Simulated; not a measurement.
# The cost of calculations on Zn2H2F2

Zn2H2F2 has 6 atoms, and is taken here with a charge of −1 and with spin multiplicity 2. A run at the PBE0-D4/def2-TZVPD level (200 basis functions) needed 32 s, on 2 threads of an Arm Neoverse V1, building on an earlier run.

Neighbour distances: Zn–Zn 2.94 Å, Zn–F 1.93 Å, Zn–H 1.52 Å. Single points, computed with an electronic-structure code. Settings: def2-TZVPD (200 functions); unrestricted; no search from other starts; started from an earlier run. Each one ran with 2 threads of an Arm Neoverse V1.

| Method | Energy (hartree) | Wall time |
| --- | --- | --- |
| PBE-D4 | −3759.12642 | 13 s |
| r²SCAN-D4 | −3759.74765 | 26 s |
| PBE0-D4 | −3759.15988 | 32 s |

No ratio to PBE-D4 is drawn for r²SCAN-D4 or PBE0-D4, because of a start from an earlier run. The highest filled level lies above zero in at least one run, where the extra charge is then held only by the finite basis.

The PBE0-D4 run was launched with `dft run in.yaml --threads 2 --pin off --events-out ev --progress --plain --max-ram 4352MiB`.

Times are wall-clock times, each measured once on a host shared with other jobs, which makes it rough. The times of the program are those of a development build of December 2026. The results hold for the settings shown, and need not be converged.
